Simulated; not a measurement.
# NiS at 3 levels of theory: results, times and hardware

The system is a crystal of composition NiS. A run at the r²SCAN level (2 atoms, 16×16×16 k mesh) took 31 s, on 1 thread of an Arm Neoverse N1.

Cell: 2 atoms, space group F-43m, edges of 3.567 Å, angles of 60°, 16.05 Å³ per atom. Single points with forces and stress, run with an electronic-structure code. Settings: a 16×16×16 k mesh; no spin polarisation. Each run used 1 thread of an Arm Neoverse N1.
- PBE (plane waves to 420 eV with PAW; also bands on a path, DOS, Bader charges, populations and fields on a grid): 59 s; no gap, pressure 0.0 GPa
- r²SCAN (plane waves to 500 eV with PAW): 31 s; no gap, pressure −2.9 GPa

No ratio is drawn from the two times, since the runs differ in settings.

Starting cell: 4 atoms, space group F-43m, edges of 6.369, 3.677 and 3.677 Å, angles of 90°, 54.7° and 90°, 17.58 Å³ per atom. Relaxation of the atoms, run with an electronic-structure code. Further output: DOS, Bader charges, populations and fields on a grid. Settings: plane waves to 500 eV with PAW; a 6×6×6 k mesh; spin-polarised; symmetry off; started from an earlier run. r²SCAN+U (U = 2.23 eV on Ni) took 16 min on 2 threads of an Intel Xeon Platinum 8375C (Ice Lake). Result: no gap.

The r²SCAN run was launched with `dft run input.yaml --threads 1 --pin off --max-ram 2560MiB --backend cpu --events-out ev --progress --plain --runs-dir out`.

Times are wall-clock times, each measured once on a host shared with other jobs, which makes it rough. The program was a development build of December 2026, and later builds may differ in speed. The results hold for the settings shown, and need not be converged.
